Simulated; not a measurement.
# CH4InSi at 3 levels of theory: results, times and hardware

CH4InSi (SMILES [CH2]1[SiH2][In]1) has 7 atoms, and is taken here as neutral and with spin multiplicity 2. A run at the CCSD(T)/def2-SVP level (78 basis functions) finished in 19 s, on 1 thread of an Intel Xeon Platinum 8259CL (Cascade Lake). Every run below took under a minute.

Neighbour distances include: In–Si 2.98 Å, In–C 2.50 Å, Si–C 1.79 Å, Si–H 1.49 Å. Single points, computed with an electronic-structure code. Settings: unrestricted; core potential. Hardware for each run: 1 thread of an Intel Xeon Platinum 8259CL (Cascade Lake).

| Method | Basis | Energy (hartree) | Correlation energy (hartree) | Wall time | Notes |
| --- | --- | --- | --- | --- | --- |
| MP2 | def2-TZVPP (179 functions) | −518.88016 | −0.56226 | 27 s | 10 frozen orbitals |
| CCSD(T) | def2-SVP (78 functions) | −518.52504 | −0.36024 | 19 s | 10 frozen orbitals |

No ratio is drawn from the two times, since the runs differ in settings.

Another geometry was used too. Neighbour distances include: In–Si 3.13 Å, In–C 2.36 Å, Si–C 1.87 Å, Si–H 1.50 to 1.51 Å. Single point, run with an electronic-structure code. Settings: def2-SVP (78 functions); unrestricted; no search from other starts; core potential. r²SCAN-D4 took 4.8 s on 1 thread of an Intel Xeon Platinum 8259CL (Cascade Lake). Result: energy −519.98565 hartree.

The CCSD(T)/def2-SVP run was launched with `dft run input.yaml --threads 1 --pin off --max-ram 2610MiB --events-out events.jsonl --progress --plain --runs-dir runs`.

Each time is the wall time of a single run on a host shared with other jobs, which makes it rough. The times of the program are those of a development build of December 2026. Unless noted, its times include a search for a lower state from other starts. The results hold for the settings shown, and need not be converged.
